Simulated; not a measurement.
The cost of calculations on Te3

Te3 has 3 atoms, and is taken here as neutral and with spin multiplicity 5, which need not be its ground state. A run at the RPA@PBE/def2-TZVP level (150 basis functions) needed 7.0 s, on 4 threads of an Arm Neoverse V1, building on an earlier run. Every run below took under a minute.

Neighbour distances: Te–Te 2.90 to 3.27 Å. Single points, computed with an electronic-structure code. Settings: def2-TZVP (150 functions); unrestricted; no search from other starts; core potential; started from an earlier run. Each one ran with 4 threads of an Arm Neoverse V1.

Method        Energy (hartree)  Correlation energy (hartree)  Wall time  Notes
BLYP-D4       −803.93604        –                             2.7 s
PBE-D4        −804.06359        –                             2.8 s
r²SCAN-D4     −804.38769        –                             7.0 s
HF            −801.01235        –                             7.5 s
CAM-B3LYP-D4  −804.04161        –                             11 s
PBE0-D4       −804.10351        –                             6.5 s
ωB97M-V       −803.96488        –                             44 s
MP2           −802.33968        −1.32733                      8.5 s      12 frozen orbitals
RPA@PBE       −802.65640        −1.69601                      7.0 s      12 frozen orbitals

No ratio to PBE-D4 is drawn for the higher levels, because of a start from an earlier run.

The RPA@PBE run was launched with:
    dft run in.yaml --threads 4 --pin off --events-out ev --progress --plain --max-ram 3916MiB

Each time is the wall time of a single run on a host shared with other jobs, which makes it rough. The times of the program are those of a development build of December 2026. The results hold for the settings shown, and need not be converged.
